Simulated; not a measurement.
CH6BFSn: results and run times by method

CH6BFSn (SMILES [BH2][SnH2][CH2]F) has 10 atoms, and is taken here as neutral and with spin multiplicity 1. A run at the CCSD(T)/def2-TZVPP level (227 basis functions) finished in 2.4 min, on 4 threads of an Arm Neoverse V1.

Neighbour distances include: Sn–C 2.18 Å, B–Sn 2.24 Å, C–F 1.39 Å, Sn–H 1.71 to 1.72 Å. Single points, computed with an electronic-structure code. Settings: core potential. Each run used 4 threads of an Arm Neoverse V1.

Method     Basis                       Energy (hartree)  Correlation energy (hartree)  HOMO–LUMO gap (eV)  Dipole (D)  Wall time  Notes
PBE-D4     def2-TZVPP (227 functions)  −380.49372        –                             2.88                1.17        2.2 s      also forces
r²SCAN-D4  def2-TZVPP (227 functions)  −380.68895        –                             3.48                1.23        3.9 s      also forces
PBE0-D4    def2-TZVPP (227 functions)  −380.52048        –                             5.13                –           2.3 s
ωB97M-V    def2-TZVPP (227 functions)  −380.57375        –                             9.22                1.32        9.0 s      also forces
ωB97X-V    def2-TZVPP (227 functions)  −380.62982        –                             9.61                –           6.0 s
B2PLYP     def2-TZVPP (227 functions)  −380.36326        –                             –                   –           4.5 s      7 frozen orbitals
MP2        def2-QZVPP (433 functions)  −379.94775        −1.11053                      –                   –           16 s       7 frozen orbitals
CCSD(T)    def2-TZVPP (227 functions)  −379.74597        −0.91796                      –                   –           2.4 min    7 frozen orbitals

On like hardware and at like settings, r²SCAN-D4/def2-TZVPP took about 1.8 times as long as PBE-D4/def2-TZVPP, and ωB97M-V/def2-TZVPP about 4.2 times. No ratio to PBE-D4/def2-TZVPP is drawn for the other higher levels, since the runs differ in settings.

The CCSD(T)/def2-TZVPP run was launched with:
    dft run in.yaml --threads 4 --pin off --events-out ev --progress --plain --max-ram 10444MiB

Each time is the wall time of a single run on a shared host, where other jobs can slow it. The program was a development build of December 2026, and later builds may differ in speed. Unless noted, its times include a search for a lower state from other starts. The results hold for the settings shown, and need not be converged.
